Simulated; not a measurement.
CrHgBO2 at 2 levels of theory: results, times and hardware

The system is a crystal of composition CrHgBO2. A run at the r²SCAN level (10 atoms, 6×6×6 k mesh) finished in 5.5 min, on 1 thread of an AMD EPYC 9R45 (Zen 5). Every run below took under ten minutes.

Cell: 10 atoms, space group P2/c, edges of 6.297, 5.762 and 5.406 Å, angles of 90°, 100.7° and 90°, 19.27 Å³ per atom. Single points with forces, stress, bands on a path, DOS, Bader charges and populations, run with an electronic-structure code. Settings: a 6×6×6 k mesh; spin-polarised. Hardware for each run: 1 thread of an AMD EPYC 9R45 (Zen 5).

Method  Basis        Gap (eV)  Pressure (GPa)  Largest force (eV/Å)  Net moment (μB)  Wall time  Notes
PBE     PAW, 420 eV  none      0.0             0.000                 7.75             3.0 min    started from an earlier run
r²SCAN  PAW, 500 eV  none      −1.7            0.536                 7.92             5.5 min    also fields on a grid

No cost ratio is given, since the runs differ in settings.

The r²SCAN run was launched with:
    dft run input.yaml --threads 1 --pin off --max-ram 2560MiB --backend cpu --events-out ev --progress --plain --runs-dir out

Times are wall-clock times, each measured once on a shared host, where other jobs can slow it. The times of the program are those of a development build of December 2026. With spin, its times can include a search for a lower state. Some runs may not have reached the lowest state. Results belong to these settings; their convergence is not shown here.
